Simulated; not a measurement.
# CH2BF2O at 4 levels of theory: results, times and hardware

CH2BF2O (SMILES [CH2+]OB(F)F) has 7 atoms, and is taken here with a charge of +1 and with spin multiplicity 1. A run at the MP2/def2-TZVPP level (183 basis functions) needed 11 s, on 1 thread of an AMD EPYC (Zen 3).

Neighbour distances: C–O 1.24 Å, B–F 1.27 to 1.29 Å, B–O 1.48 Å, C–H 1.10 to 1.11 Å. Single points, run with an electronic-structure code. Each one ran with 1 thread of an AMD EPYC (Zen 3).

| Method | Basis | Energy (hartree) | Correlation energy (hartree) | HOMO–LUMO gap (eV) | Wall time | Notes |
| --- | --- | --- | --- | --- | --- | --- |
| PBE0 | def2-TZVPD (212 functions) | −338.66953 | – | 7.53 | 19 s | also forces |
| MP2 | def2-TZVPP (183 functions) | −338.40400 | −0.94486 | – | 11 s | 5 frozen orbitals |
| CCSD(T) | def2-SVP (80 functions) | −337.81686 | −0.77619 | – | 12 s | 5 frozen orbitals |

No ratio to PBE0/def2-TZVPD is drawn for MP2/def2-TZVPP or CCSD(T)/def2-SVP, since the runs differ in settings.

Another geometry was used too. Neighbour distances: C–O 1.23 Å, B–F 1.27 to 1.28 Å, B–O 1.47 Å, C–H 1.10 Å. Single point, run with an electronic-structure code. Settings: def2-SVP (80 functions); no search from other starts. r²SCAN-D4 took 4.2 s on 1 thread of an AMD EPYC (Zen 3). Result: energy −338.45278 hartree, HOMO–LUMO gap 5.12 eV.

The MP2/def2-TZVPP run was launched with `dft run input.yaml --threads 1 --pin off --max-ram 2610MiB --events-out events.jsonl --progress --plain --runs-dir runs`.

Times are wall-clock times, each measured once on a host shared with other jobs, which makes it rough. The times of the program are those of a development build of December 2026. Unless noted, its times include a search for a lower state from other starts. Results belong to these settings; their convergence is not shown here.
